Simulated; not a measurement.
What BLYP and CCSD(T) cost for CH7BOSSi

CH7BOSSi has 12 atoms, and is taken here as neutral and with spin multiplicity 1. A run at the CCSD(T)/def2-TZVPP level (275 basis functions) took 3.2 min, on 4 threads of an Arm Neoverse V2. Every run below took under five minutes.

Neighbour distances include: Si–S 2.28 Å, Si–O 1.64 Å, C–S 1.81 Å, B–S 2.02 Å. Single points, computed with an electronic-structure code. Each one ran with 4 threads of an Arm Neoverse V2.

Method      Basis                       Energy (hartree)  Correlation energy (hartree)  HOMO–LUMO gap (eV)  Dipole (D)  Wall time  Notes
BLYP-D4     def2-TZVPP (275 functions)  −830.16160        –                             4.54                –           2.8 s
revPBE-D4   def2-TZVPP (275 functions)  −830.05769        –                             4.62                –           2.7 s
B97M-V      def2-TZVPP (275 functions)  −830.02054        –                             5.08                –           12 s
r²SCAN-D4   def2-TZVPP (275 functions)  −830.07519        –                             5.15                3.25        6.0 s      also forces
HSE06-D4    def2-TZVPP (275 functions)  −829.76333        –                             5.76                –           4.1 s
PBE0-D4     def2-TZVPP (275 functions)  −829.78594        –                             6.53                –           3.7 s
r²SCAN0-D4  def2-TZVPP (275 functions)  −830.05133        –                             6.89                –           6.5 s
B2PLYP      def2-TZVPP (275 functions)  −829.83678        –                             –                   –           7.0 s      13 frozen orbitals
MP2         def2-QZVPP (521 functions)  −828.99603        −0.90225                      –                   –           27 s       13 frozen orbitals
RPA@PBE     def2-TZVPP (275 functions)  −829.41684        −1.41265                      –                   –           6.5 s      13 frozen orbitals
CCSD(T)     def2-TZVPP (275 functions)  −828.99471        −0.92785                      –                   –           3.2 min    13 frozen orbitals

On like hardware and at like settings, B2PLYP/def2-TZVPP took about 2.5 times as long as BLYP-D4/def2-TZVPP, RPA@PBE/def2-TZVPP about 2.3 times and CCSD(T)/def2-TZVPP about 69 times. No ratio to BLYP-D4/def2-TZVPP is drawn for r²SCAN-D4/def2-TZVPP or MP2/def2-QZVPP, since the runs differ in settings.

The CCSD(T)/def2-TZVPP run was launched with:
    dft run in.yaml --threads 4 --pin off --events-out ev --progress --plain --max-ram 10444MiB

Each time is the wall time of a single run on a shared host, where other jobs can slow it. The times of the program are those of a development build of December 2026. Unless noted, its times include a search for a lower state from other starts. Results belong to these settings; their convergence is not shown here.
